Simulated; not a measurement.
C3H6FGa at 2 levels of theory: results, times and hardware

C3H6FGa has 11 atoms, and is taken here with a charge of −1 and with spin multiplicity 2. A run at the B2PLYP/def2-TZVP level (208 basis functions) finished in 25 s, on 4 threads of an Arm Neoverse V2. Every run below took under a minute.

Neighbour distances: Ga–F 1.77 Å, Ga–C 1.94 to 1.95 Å, C–C 1.33 Å, C–H 1.09 Å. Single points with forces, computed with an electronic-structure code. Settings: unrestricted. Each run used 4 threads of an Arm Neoverse V2.

Method  Basis                       Energy (hartree)  Wall time  Notes
PBE     cc-pVTZ-DK (247 functions)  −2161.34728       23 s       scalar-relativistic
B2PLYP  def2-TZVP (208 functions)   −2142.19258       25 s       13 frozen orbitals; no search from other starts

No ratio is drawn from the two times, since the runs differ in settings.

The B2PLYP/def2-TZVP run was launched with:
    dft run in.yaml --threads 4 --pin off --events-out ev --progress --plain --max-ram 10444MiB

Each time is the wall time of a single run on a host shared with other jobs, which makes it rough. The times of the program are those of a development build of December 2026. Unless noted, its times include a search for a lower state from other starts. Results belong to these settings; their convergence is not shown here.
